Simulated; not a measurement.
# What PBE and HSE06 cost for Cd35HS36

The system is a supercell of composition Cd35HS36. A run at the HSE06 level (72 atoms, 1×1×1 shifted k mesh) finished in 2.2 min, on one NVIDIA H100 GPU and 4 threads of an AMD EPYC 7R13 (Zen 3), building on an earlier run. Every run below took under five minutes.

Cell: 72 atoms, edges of 12.492, 12.492 and 13.535 Å, angles of 90°, 90° and 120°, 25.40 Å³ per atom. Single points with forces, computed with an electronic-structure code. Settings: spin-polarised; total moment held. Each run used one NVIDIA H100 GPU and 4 threads of an AMD EPYC 7R13 (Zen 3).

| Method | Basis | k mesh | Gap (eV) | Largest force (eV/Å) | Net moment (μB) | Wall time | Notes |
| --- | --- | --- | --- | --- | --- | --- | --- |
| PBE | PAW (an earlier set), 420 eV | 2×2×2 shifted | none | 0.091 | 1.00 | 41 s | started from an earlier run; also populations, field gradients and analysis of states |
| r²SCAN | PAW (an earlier set), 500 eV | 1×1×1 shifted | 0.07 | 0.235 | 1.00 | 12 s |  |
| HSE06 | PAW (an earlier set), 420 eV | 1×1×1 shifted | – | 0.313 | – | 2.2 min | started from an earlier run; also populations, field gradients and analysis of states |

No ratio to PBE is drawn for r²SCAN or HSE06, since the runs differ in settings. At one k point in this cell, the results of HSE06 may be off.

Times are wall-clock times, each measured once on a host shared with other jobs, which makes it rough. Other jobs may have used the GPU too. The program was a development build of December 2026, and later builds may differ in speed. With spin, its times can include a search for a lower state. Gaps lie between the cell's highest filled and lowest empty level on the k mesh. Results belong to these settings; their convergence is not shown here.
